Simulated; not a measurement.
# Timings for C2H8OSSi2: r²SCAN, CCSD(T) and more

C2H8OSSi2 (SMILES S[SiH]1CC[SiH2]O1) has 14 atoms, and is taken here as neutral and with spin multiplicity 1. A run at the CCSD(T)/def2-SVP level (136 basis functions) took 19 s, on 4 threads of an Arm Neoverse V1. Every run below took under a minute.

Neighbour distances include: Si–S 2.14 Å, Si–O 1.68 to 1.69 Å, Si–C 1.89 to 1.90 Å, C–C 1.55 Å. Single points, computed with an electronic-structure code. Each one ran with 4 threads of an Arm Neoverse V1.
- MP2 (def2-TZVPP, 331 functions; 18 frozen orbitals): 12 s; energy −1131.88415 hartree, correlation energy −0.99398 hartree
- CCSD(T) (def2-SVP, 136 functions; 18 frozen orbitals): 19 s; energy −1131.23281 hartree, correlation energy −0.87795 hartree

No ratio is drawn from the two times, since the runs differ in settings.

Another geometry was used too. Neighbour distances include: Si–S 2.14 Å, Si–O 1.63 to 1.65 Å, Si–C 1.90 to 1.91 Å, C–C 1.54 Å. Single point, run with an electronic-structure code. Settings: def2-SVP (136 functions); no search from other starts. r²SCAN-D4 took 2.2 s on 4 threads of an Arm Neoverse V1. Result: energy −1132.95421 hartree.

The CCSD(T)/def2-SVP run was launched with `dft run input.yaml --threads 4 --pin off --max-ram 7830MiB --events-out events.jsonl --progress --plain --runs-dir runs`.

Each time is the wall time of a single run on a shared host, where other jobs can slow it. The times of the program are those of a development build of December 2026. Unless noted, its times include a search for a lower state from other starts. The results hold for the settings shown, and need not be converged.
